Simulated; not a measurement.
What PBE and HSE06 cost for Ti3C2F2

The system is a sheet of composition Ti3C2F2. A run at the HSE06 level (7 atoms, 9×9×1 k mesh) took 50 s, on 8 threads of an Intel Xeon Platinum 8375C (Ice Lake).

Cell: 7 atoms, edges of 3.075, 3.075 and 38.000 Å, angles of 90°, 90° and 120°. Single points, run with an electronic-structure code. Settings: no spin polarisation. Each one ran with 8 threads of an Intel Xeon Platinum 8375C (Ice Lake).

Method  Basis        k mesh   Gap (eV)  Wall time  Notes
PBE     PAW, 420 eV  14×14×1  none      2.8 s
r²SCAN  PAW, 500 eV  14×14×1  none      7.6 s      also fields on a grid
HSE06   PAW, 420 eV  9×9×1    none      50 s

No ratio to PBE is drawn for r²SCAN or HSE06, since the runs differ in settings.

The HSE06 run was launched with:
    dft run input.yaml --threads 8 --pin off --max-ram 24576MiB --backend cpu --events-out ev --progress --plain --runs-dir out

Each time is the wall time of a single run on a host shared with other jobs, which makes it rough. The times of the program are those of a development build of December 2026. Results belong to these settings; their convergence is not shown here.
